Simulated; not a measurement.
# What r²SCAN and PBE0 cost for C5H4ClNO

C5H4ClNO (SMILES C=Cc1ocnc1Cl) has 12 atoms, and is taken here as neutral and with spin multiplicity 3, which need not be its ground state. A run at the PBE0/def2-SVPD level (202 basis functions) took 34 s, on 2 threads of an Intel Xeon at 2.5 GHz (Skylake/Cascade Lake).

Neighbour distances include: C–Cl 1.72 Å, C–O 1.35 to 1.37 Å, C–N 1.30 to 1.37 Å, C–C 1.34 to 1.44 Å. Single point, run with an electronic-structure code. Settings: def2-SVPD (202 functions); unrestricted. PBE0 took 34 s on 2 threads of an Intel Xeon at 2.5 GHz (Skylake/Cascade Lake). Result: energy −782.09570 hartree.

Another geometry was used too. Neighbour distances include: C–Cl 1.69 Å, C–O 1.33 to 1.36 Å, C–N 1.29 to 1.36 Å, C–C 1.33 to 1.44 Å. Single point, run with an electronic-structure code. Settings: def2-SVP (136 functions); unrestricted; no search from other starts. r²SCAN-D4 took 13 s on 2 threads of an Intel Xeon at 2.5 GHz (Skylake/Cascade Lake). Result: energy −782.38479 hartree.

The PBE0/def2-SVPD run was launched with `dft run input.yaml --threads 2 --pin off --max-ram 5220MiB --events-out events.jsonl --progress --plain --runs-dir runs`.

Times are wall-clock times, each measured once on a shared host, where other jobs can slow it. The program was a development build of December 2026, and later builds may differ in speed. Unless noted, its times include a search for a lower state from other starts. Results belong to these settings; their convergence is not shown here.
